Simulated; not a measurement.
# How long does r²SCAN take for RbGaTeBr2?

The system is a crystal of composition RbGaTeBr2. A run at the r²SCAN level (10 atoms, 4×4×4 k mesh) needed 10 min, on 1 thread of an Intel Xeon 6975P-C (Granite Rapids).

Cell: 10 atoms, space group P2_1, edges of 7.554, 6.609 and 9.062 Å, angles of 90°, 113.1° and 90°, 41.63 Å³ per atom. Single points, computed with an electronic-structure code. Settings: a 4×4×4 k mesh; no spin polarisation. Each run used 1 thread of an Intel Xeon 6975P-C (Granite Rapids).

| Method | Basis | Gap (eV) | Pressure (GPa) | Largest force (eV/Å) | Wall time | Notes |
| --- | --- | --- | --- | --- | --- | --- |
| PBE | PAW, 420 eV | 2.20 | – | – | 73 s | started from an earlier run; also analysis of states |
| r²SCAN | PAW, 500 eV | 2.65 | −0.9 | 0.232 | 10 min | also forces, stress, bands on a path, DOS, Bader charges, populations and fields on a grid |

No ratio is drawn from the two times, since the runs differ in settings.

The r²SCAN run was launched with `dft run input.yaml --threads 1 --pin off --max-ram 2560MiB --backend cpu --events-out ev --progress --plain --runs-dir out`.

Each time is the wall time of a single run on a host shared with other jobs, which makes it rough. The program was a development build of December 2026, and later builds may differ in speed. Gaps are read on the k mesh, which can miss the band edges. The results hold for the settings shown, and need not be converged.
